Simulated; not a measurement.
# What HF and r²SCAN cost for CH4OSn

CH4OSn has 7 atoms, and is taken here with a charge of +1 and with spin multiplicity 2. A run at the r²SCAN-D4/def2-SVP level (74 basis functions) took 3.6 s, on 1 thread of an Arm Neoverse V2. Every run below took under ten seconds.

Neighbour distances: Sn–C 2.23 Å, C–O 1.33 Å, O–H 0.97 Å, C–H 1.12 Å. No bond of normal length joins CH2OSn, H and H, which come within 0.86 Å. Single points, computed with an electronic-structure code. Settings: unrestricted. Hardware for each run: 1 thread of an Arm Neoverse V2.

| Method | Basis | Energy (hartree) | Wall time | Notes |
| --- | --- | --- | --- | --- |
| r²SCAN-D4 | def2-SVP (74 functions) | −329.58701 | 3.6 s | no search from other starts; core potential |
| HF | STO-3G (41 functions) | −6076.54679 | 3.0 s |  |

No ratio is drawn from the two times, since the runs differ in settings.

The r²SCAN-D4/def2-SVP run was launched with `dft run input.yaml --threads 1 --pin off --max-ram 2610MiB --events-out events.jsonl --progress --plain --runs-dir runs`.

Each time is the wall time of a single run on a host shared with other jobs, which makes it rough. The program was a development build of December 2026, and later builds may differ in speed. Unless noted, its times include a search for a lower state from other starts. Results belong to these settings; their convergence is not shown here.
